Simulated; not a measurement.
# What r²SCAN and CCSD(T) cost for C4H5N3Se

C4H5N3Se (SMILES C=C[Se]c1ncn[nH]1) has 13 atoms, and is taken here as neutral and with spin multiplicity 1. A run at the CCSD(T)/def2-SVP level (155 basis functions) needed 62 s, on 4 threads of an Arm Neoverse V1. Every run below took under five minutes.

Neighbour distances include: C–Se 1.90 to 1.91 Å, N–N 1.35 Å, C–N 1.32 to 1.36 Å, C–C 1.33 Å. Single points, run with an electronic-structure code. Each one ran with 4 threads of an Arm Neoverse V1.

| Method | Basis | Energy (hartree) | Correlation energy (hartree) | Wall time | Notes |
| --- | --- | --- | --- | --- | --- |
| MP2 | def2-TZVPP (335 functions) | −2719.13967 | −1.50555 | 14 s | 16 frozen orbitals |
| CCSD(T) | def2-SVP (155 functions) | −2718.29992 | −1.32827 | 62 s | 16 frozen orbitals |

No ratio is drawn from the two times, since the runs differ in settings.

Another geometry was used too. Neighbour distances include: C–Se 1.87 to 1.90 Å, N–N 1.34 Å, C–N 1.31 to 1.35 Å, C–C 1.32 Å. Single point, computed with an electronic-structure code. Settings: def2-SVP (155 functions); no search from other starts. r²SCAN-D4 took 2.4 s on 4 threads of an Arm Neoverse V1. Result: energy −2720.48399 hartree.

The CCSD(T)/def2-SVP run was launched with `dft run input.yaml --threads 4 --pin off --max-ram 7830MiB --events-out events.jsonl --progress --plain --runs-dir runs`.

Times are wall-clock times, each measured once on a shared host, where other jobs can slow it. The program was a development build of December 2026, and later builds may differ in speed. Unless noted, its times include a search for a lower state from other starts. Results belong to these settings; their convergence is not shown here.
